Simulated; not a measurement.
# Timings for NaTa3O2: PBE and r²SCAN

The system is a crystal of composition NaTa3O2. A run at the r²SCAN level (6 atoms, 10×10×6 k mesh) needed 1.9 min, on 1 thread of an Intel Xeon at 2.5 GHz (Skylake/Cascade Lake). Every run below took under ten minutes.

Cell: 6 atoms, space group C2/m, edges of 5.180, 5.180 and 5.565 Å, angles of 103.2°, 103.2° and 35.9°, 14.17 Å³ per atom. Single points with forces and stress, run with an electronic-structure code. Settings: a 10×10×6 k mesh; no spin polarisation. Hardware for each run: 1 thread of an Intel Xeon at 2.5 GHz (Skylake/Cascade Lake).

| Method | Basis | Gap (eV) | Pressure (GPa) | Largest force (eV/Å) | Wall time | Notes |
| --- | --- | --- | --- | --- | --- | --- |
| PBE | PAW, 420 eV | none | 0.0 | 0.000 | 7.0 min | also bands on a path, DOS, Bader charges, populations and fields on a grid |
| r²SCAN | PAW, 500 eV | none | −3.8 | 0.199 | 1.9 min |  |

No ratio is drawn from the two times, since the runs differ in settings.

The r²SCAN run was launched with `dft run input.yaml --threads 1 --pin off --max-ram 2560MiB --backend cpu --events-out ev --progress --plain --runs-dir out`.

Each time is the wall time of a single run on a host shared with other jobs, which makes it rough. The times of the program are those of a development build of December 2026. Results belong to these settings; their convergence is not shown here.
